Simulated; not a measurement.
How long does CCSD(T) take for CBClF?

CBClF has 4 atoms, and is taken here with a charge of +1 and with spin multiplicity 1. A run at the CCSD(T)/def2-TZVPP level (135 basis functions) took 2.6 s, on 2 threads of an AMD EPYC 9R45 (Zen 5). Every run below took under ten seconds.

Neighbour distances: C–Cl 1.81 Å, B–Cl 1.88 Å, B–F 1.25 Å, B–C 1.57 Å. Single points, computed with an electronic-structure code. Settings: def2-TZVPP (135 functions). Each one ran with 2 threads of an AMD EPYC 9R45 (Zen 5).

Method     Energy (hartree)  Correlation energy (hartree)  HOMO–LUMO gap (eV)  Wall time  Notes
PBE-D4     −622.26995        –                             –                   0.75 s
r²SCAN-D4  −622.52009        –                             –                   1.5 s
B3LYP-D4   −622.64935        –                             –                   0.60 s
PBE0-D4    −622.30186        –                             3.41                0.55 s
ωB97M-V    −622.57002        –                             –                   1.4 s
CCSD(T)    −621.84533        −0.69645                      –                   2.6 s      8 frozen orbitals

At the same numerical settings on the same kind of machine, ωB97M-V took about as long as r²SCAN-D4, and CCSD(T) about 1.7 times as long. No ratio to r²SCAN-D4 is drawn for B3LYP-D4 or PBE0-D4, because of a very short run.

The CCSD(T) run was launched with:
    dft run in.yaml --threads 2 --pin off --events-out ev --progress --plain --max-ram 4352MiB

Each time is the wall time of a single run on a host shared with other jobs, which makes it rough. The program was a development build of December 2026, and later builds may differ in speed. Unless noted, its times include a search for a lower state from other starts. The results hold for the settings shown, and need not be converged.
